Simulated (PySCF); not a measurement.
# C2H7S2: results and run times by method

C2H7S2 (SMILES CS[SH+]C) has 11 atoms, and is taken here with a charge of +1 and with spin multiplicity 1. A run at the PBE0-D3(BJ)/def2-TZVP level (178 basis functions) needed 4.9 s in PySCF, on 1 thread of an Arm Neoverse V1. Every run below took under a minute.

Neighbour distances: S–S 2.08 Å, C–S 1.81 Å, S–H 1.36 Å, C–H 1.10 Å. Single points, run with PySCF 2.14.0 (with in-house routines). Settings: def2-TZVP (178 functions); density fitting. Each run used 1 thread of an Arm Neoverse V1.

| Method | Energy (hartree) | HOMO–LUMO gap (eV) | Wall time | Notes |
| --- | --- | --- | --- | --- |
| BP86-D3(BJ) | −876.68776 | 3.62 | 13 s |  |
| PBE-D3(BJ) | −876.14003 | 3.61 | 12 s |  |
| M06-L | −876.65438 | 4.21 | 14 s | continuum solvent, acetonitrile |
| HF | −874.66300 | 12.74 | 1.9 s |  |
| LC-ωPBE | −876.30578 | 10.95 | 13 s |  |
| PBE0-D3(BJ) | −876.21638 | 5.86 | 4.9 s |  |
| ωB97X-D3(BJ) | −876.66326 | 10.50 | 6.0 s |  |

At the same numerical settings on the same kind of machine, PBE0-D3(BJ) took about 0.41 times as long as PBE-D3(BJ). A ratio under one can come from fewer iterations or a quieter host. No ratio to PBE-D3(BJ) is drawn for M06-L, since the runs differ in settings.

Times are wall-clock times, each measured once on a shared host, where other jobs can slow it. The results hold for the settings shown, and need not be converged.
